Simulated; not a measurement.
# What PBE and r²SCAN cost for LiSn

The system is a crystal of composition LiSn. A relaxation of cell and atoms at the r²SCAN level (4 atoms, 6×6×6 k mesh) took 31 s, on 1 thread of an Arm Neoverse V1.

Starting cell: 4 atoms, space group Fd-3m, edges of 4.504 Å, angles of 60°, 16.15 Å³ per atom. Relaxation of cell and atoms, computed with an electronic-structure code. Settings: plane waves to 500 eV with PAW; a 6×6×6 k mesh; no spin polarisation. r²SCAN took 31 s on 1 thread of an Arm Neoverse V1. Result: relaxed volume 23.09 Å³/atom, no gap.

Starting cell: 4 atoms, space group Fd-3m, edges of 4.975 Å, angles of 60°, 21.77 Å³ per atom. Relaxation of cell and atoms, run with an electronic-structure code. Settings: plane waves to 420 eV with PAW; a 12×12×12 k mesh; no spin polarisation. PBE took 24 s on 1 thread of an Intel Xeon Platinum 8581C (Emerald Rapids). Result: relaxed volume 23.44 Å³/atom, no gap.

The r²SCAN run was launched with `dft run input.yaml --threads 1 --pin off --max-ram 2560MiB --backend cpu --events-out ev --progress --plain --runs-dir out`.

Times are wall-clock times, each measured once on a host shared with other jobs, which makes it rough. The times of the program are those of a development build of December 2026. The results hold for the settings shown, and need not be converged.
